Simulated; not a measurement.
Timings for CuAl15O24: PBE, HSE06 and more

The system is a supercell of composition CuAl15O24 with a charge of −2 per cell. A run at the HSE06 level (40 atoms, 1×1×1 shifted k mesh) needed 7.2 s, on one NVIDIA H100 GPU and 2 threads of an AMD EPYC 7R13 (Zen 3), building on an earlier run. Every run below took under ten seconds.

Cell: 40 atoms, edges of 5.181, 10.361 and 10.361 Å, angles of 55.3°, 8.76 Å³ per atom. Single points with forces, run with an electronic-structure code. Settings: a 1×1×1 shifted k mesh; no spin polarisation. Each one ran with one NVIDIA H100 GPU and 2 threads of an AMD EPYC 7R13 (Zen 3).

Method  Basis                         Gap (eV)  Largest force (eV/Å)  Wall time  Notes
PBE     PAW (an earlier set), 550 eV  3.09      0.028                 2.9 s
r²SCAN  PAW (an earlier set), 500 eV  3.59      0.133                 2.7 s
HSE06   PAW (an earlier set), 420 eV  5.24      0.270                 7.2 s      started from an earlier run; also populations and analysis of states

No ratio to PBE is drawn for r²SCAN or HSE06, since the runs differ in settings.

Each time is the wall time of a single run on a host shared with other jobs, which makes it rough. Other jobs may have used the GPU too. The times of the program are those of a development build of December 2026. Gaps lie between the cell's highest filled and lowest empty level on the k mesh. The 1×1×1 mesh is coarse, and a denser one would cost more. Results belong to these settings; their convergence is not shown here.
